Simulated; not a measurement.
# What PBE and HSE06 cost for Mg3BiN

The system is a crystal of composition Mg3BiN. A run at the HSE06 level (5 atoms, 4×4×4 k mesh) took 15 s, on 4 threads of an Arm Neoverse V1. Every run below took under a minute.

Cell: 5 atoms, space group Pm-3m, edges of 4.396 Å, angles of 90°, 16.99 Å³ per atom. Single points with forces and stress, computed with an electronic-structure code. Settings: no spin polarisation.
- PBE (plane waves to 420 eV with PAW; 6×6×6 mesh; also bands on a path): 1.7 s on 2 threads of an Arm Neoverse V2; gap 0.64 eV, pressure 2.1 GPa
- r²SCAN (plane waves to 500 eV with PAW; 4×4×4 mesh; also fields on a grid): 2.3 s on 4 threads of an Arm Neoverse V1; gap 1.12 eV, pressure 0.1 GPa
- HSE06 (plane waves to 420 eV with PAW; 4×4×4 mesh): 15 s on 4 threads of an Arm Neoverse V1; gap 1.27 eV, pressure −0.2 GPa

No ratio to PBE is drawn for r²SCAN or HSE06, since the runs differ in hardware and settings.

The HSE06 run was launched with `dft run input.yaml --threads 4 --pin off --max-ram 4608MiB --backend cpu --events-out ev --progress --plain --runs-dir out`.

Each time is the wall time of a single run on a host shared with other jobs, which makes it rough. The program was a development build of December 2026, and later builds may differ in speed. Gaps are read on the k mesh, which can miss the band edges. Results belong to these settings; their convergence is not shown here.
